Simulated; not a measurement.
How long does PBE0 take for Si3H5F?

Si3H5F (SMILES F[SiH]1[SiH2][SiH2]1) has 9 atoms, and is taken here as neutral and with spin multiplicity 3, which need not be its ground state. A run at the PBE0/def2-TZVPD level (214 basis functions) needed 2.0 min, on 1 thread of an Intel Xeon at 2.5 GHz (Skylake/Cascade Lake). Every run below took under five minutes.

Neighbour distances: Si–Si 2.32 to 2.37 Å, Si–F 1.63 Å, Si–H 1.49 Å. Single point, computed with an electronic-structure code. Settings: def2-TZVPD (214 functions); unrestricted. PBE0 took 2.0 min on 1 thread of an Intel Xeon at 2.5 GHz (Skylake/Cascade Lake). Result: energy −970.83073 hartree.

Another geometry was used too. Neighbour distances: Si–Si 2.34 to 2.38 Å, Si–F 1.64 Å, Si–H 1.47 Å. Single point, run with an electronic-structure code. Settings: def2-SVP (93 functions); unrestricted; no search from other starts. r²SCAN-D4 took 15 s on 1 thread of an Intel Xeon at 2.5 GHz (Skylake/Cascade Lake). Result: energy −970.73884 hartree.

The PBE0/def2-TZVPD run was launched with:
    dft run input.yaml --threads 1 --pin off --max-ram 2610MiB --events-out events.jsonl --progress --plain --runs-dir runs

Times are wall-clock times, each measured once on a host shared with other jobs, which makes it rough. The times of the program are those of a development build of December 2026. Unless noted, its times include a search for a lower state from other starts. Results belong to these settings; their convergence is not shown here.
